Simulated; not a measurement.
# Timings for Be2Cd: PBEsol and r²SCAN

The system is a crystal of composition Be2Cd. A relaxation of cell and atoms at the r²SCAN level (6 atoms, 10×10×10 k mesh) took 40 s, on 1 thread of an Arm Neoverse V1.

Starting cell: 6 atoms, space group Fd-3m, edges of 4.690 Å, angles of 60°, 12.15 Å³ per atom. Relaxation of cell and atoms, run with an electronic-structure code. Settings: plane waves to 500 eV with PAW; a 10×10×10 k mesh; no spin polarisation. r²SCAN took 40 s on 1 thread of an Arm Neoverse V1. Result: relaxed volume 12.14 Å³/atom, no gap.

Starting cell: 6 atoms, space group Fd-3m, edges of 4.662 Å, angles of 60°, 11.94 Å³ per atom. Relaxation of cell and atoms, computed with an electronic-structure code. Settings: plane waves to 420 eV with PAW; a 10×10×10 k mesh; no spin polarisation. PBEsol took 11 s on 1 thread of an Intel Xeon 6975P-C (Granite Rapids). Result: relaxed volume 11.89 Å³/atom, no gap.

The r²SCAN run was launched with `dft run input.yaml --threads 1 --pin off --max-ram 2560MiB --backend cpu --events-out ev --progress --plain --runs-dir out`.

Each time is the wall time of a single run on a host shared with other jobs, which makes it rough. The program was a development build of December 2026, and later builds may differ in speed. The results hold for the settings shown, and need not be converged.
